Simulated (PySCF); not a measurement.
# C10H13FO at 2 levels of theory: results, times and hardware

C10H13FO (SMILES CC#CC1(CC)CCOC=C1F) has 25 atoms, and is taken here as neutral and with spin multiplicity 1. An NMR calculation at the PBE0/pcSseg-1 level (269 basis functions) finished in 2.2 min in PySCF, on 2 threads of an Intel Xeon at 2.7 GHz. Every run below took under five minutes.

Neighbour distances: C–F 1.34 Å, C–O 1.35 to 1.41 Å, C–C 1.21 to 1.55 Å, C–H 1.09 to 1.11 Å. NMR calculations, computed with PySCF 2.14.0 (with in-house routines). Settings: pcSseg-1 (269 functions); density fitting. Each one ran with 2 threads of an Intel Xeon at 2.7 GHz.

| Method | Mean C shielding (ppm) | Mean H shielding (ppm) | HOMO–LUMO gap (eV) | Wall time | Notes |
| --- | --- | --- | --- | --- | --- |
| PBE0 | 119.2 | 29.01 | 6.87 | 2.2 min | also field gradients and fields on a grid |
| ωB97X-D | 119.0 | 29.15 | 10.52 | 1.9 min |  |

No cost ratio is given, since the runs differ in settings.

Times are wall-clock times, each measured once on a host shared with other jobs, which makes it rough. The results hold for the settings shown, and need not be converged.
